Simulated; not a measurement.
What HF and r²SCAN cost for GeSiHOF2

GeSiHOF2 (SMILES F[Si-]1[OH+][Ge]1[F]) has 6 atoms, and is taken here as neutral and with spin multiplicity 2. A run at the r²SCAN-D4/def2-SVP level (97 basis functions) finished in 1.6 s, on 2 threads of an Intel Xeon 6975P-C (Granite Rapids).

Neighbour distances include: Ge–Si 2.49 Å, Ge–F 1.83 Å, Ge–O 2.27 Å, Si–F 1.66 Å. Single points, run with an electronic-structure code. Settings: unrestricted. Each run used 2 threads of an Intel Xeon 6975P-C (Granite Rapids).

Method     Basis                    Energy (hartree)  Wall time  Notes
r²SCAN-D4  def2-SVP (97 functions)  −2641.36392       1.6 s      no search from other starts
HF         STO-3G (43 functions)    −2607.81584       0.26 s

No cost ratio is given, since the runs differ in settings.

The r²SCAN-D4/def2-SVP run was launched with:
    dft run input.yaml --threads 2 --pin off --max-ram 4350MiB --events-out events.jsonl --progress --plain --runs-dir runs

Times are wall-clock times, each measured once on a shared host, where other jobs can slow it. The times of the program are those of a development build of December 2026. Unless noted, its times include a search for a lower state from other starts. Results belong to these settings; their convergence is not shown here.
